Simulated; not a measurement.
# The cost of calculations on C2H7Cl2Ga

C2H7Cl2Ga has 12 atoms, and is taken here as neutral and with spin multiplicity 1. A geometry optimisation at the B3LYP-D4/def2-SVP level (131 basis functions) finished in 61 s, on 4 threads of an Arm Neoverse V1. Every run below took under five minutes.

Neighbour distances at the start include: Ga–Cl 2.17 Å, Ga–C 1.98 Å, C–C 1.54 Å, C–H 1.10 Å. No bond of normal length joins C2H5Cl2Ga and H2, which come within 2.08 Å. Geometry optimisation, computed with an electronic-structure code. Settings: def2-SVP (131 functions). B3LYP-D4 took 61 s on 4 threads of an Arm Neoverse V1. Result: energy −2925.27360 hartree, dipole 2.98 D.

Neighbour distances at the start include: Ga–Cl 2.14 to 2.21 Å, Ga–C 1.95 Å, C–C 1.53 Å, C–H 1.09 to 1.10 Å. No bond of normal length joins C2H5Cl2Ga and H2, which come within 2.54 Å. Geometry optimisation, computed with an electronic-structure code. Settings: def2-SVP (131 functions). BHLYP-D4 took 56 s on 4 threads of an Intel Xeon 6975P-C (Granite Rapids). Result: energy −2925.11031 hartree, dipole 2.94 D.

The B3LYP-D4 run was launched with `dft run input.yaml --threads 4 --pin off --max-ram 5120MiB --backend cpu --events-out ev --progress --plain --runs-dir out`.

Each time is the wall time of a single run on a host shared with other jobs, which makes it rough. The program was a development build of December 2026, and later builds may differ in speed. Unless noted, its times include a search for a lower state from other starts. The results hold for the settings shown, and need not be converged.
